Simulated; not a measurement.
# Timings for GeH6SO: PBE and CAM-B3LYP

GeH6SO has 9 atoms, and is taken here as neutral and with spin multiplicity 1. A geometry optimisation at the CAM-B3LYP/def2-SVP level (94 basis functions) needed 37 s, on 4 threads of an Arm Neoverse V1. Every run below took under a minute.

Neighbour distances at the start: Ge–S 2.25 Å, Ge–H 1.53 to 1.54 Å, S–H 1.35 Å, O–H 0.97 to 0.98 Å. No bond of normal length joins GeH4S and H2O, which come within 2.14 Å. Geometry optimisation, computed with an electronic-structure code. Settings: def2-SVP (94 functions). CAM-B3LYP took 37 s on 4 threads of an Arm Neoverse V1. Result: energy −2553.68745 hartree, dipole 3.44 D.

Neighbour distances at the start: Ge–S 2.26 Å, Ge–H 1.55 Å, S–H 1.36 Å, O–H 0.98 to 0.99 Å. No bond of normal length joins GeH4S and H2O, which come within 2.10 Å. Geometry optimisation, run with an electronic-structure code. Settings: def2-SVP (94 functions). PBE took 27 s on 2 threads of an AMD EPYC 7R43 (Zen 3). Result: energy −2553.00714 hartree, dipole 3.29 D.

The CAM-B3LYP run was launched with `dft run input.yaml --threads 4 --pin off --max-ram 5120MiB --backend cpu --events-out ev --progress --plain --runs-dir out`.

Times are wall-clock times, each measured once on a host shared with other jobs, which makes it rough. The program was a development build of December 2026, and later builds may differ in speed. Unless noted, its times include a search for a lower state from other starts. The results hold for the settings shown, and need not be converged.
